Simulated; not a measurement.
The cost of calculations on C3H5IO

C3H5IO has 10 atoms, and is taken here with a charge of +1 and with spin multiplicity 2. A run at the B97M-V/x2c-TZVPPall level (254 basis functions) finished in 23 s, on 4 threads of an AMD EPYC 9R45 (Zen 5). Every run below took under a minute.

Neighbour distances include: C–I 2.19 Å, C–O 1.34 Å, C–C 1.33 to 1.47 Å, O–H 0.96 Å. Single points with forces, run with an electronic-structure code. Settings: unrestricted. Each one ran with 4 threads of an AMD EPYC 9R45 (Zen 5).

Method             Basis                         Energy (hartree)  Wall time  Notes
PBEsol-D3(BJ)-ATM  def2-SVP (107 functions)      −488.49716        1.6 s      core potential
B97M-V             x2c-TZVPPall (254 functions)  −7306.91727       23 s

No cost ratio is given, since the runs differ in settings.

The B97M-V/x2c-TZVPPall run was launched with:
    dft run in.yaml --threads 4 --pin off --events-out ev --progress --plain --max-ram 10444MiB

Times are wall-clock times, each measured once on a host shared with other jobs, which makes it rough. The times of the program are those of a development build of December 2026. Unless noted, its times include a search for a lower state from other starts. Results belong to these settings; their convergence is not shown here.
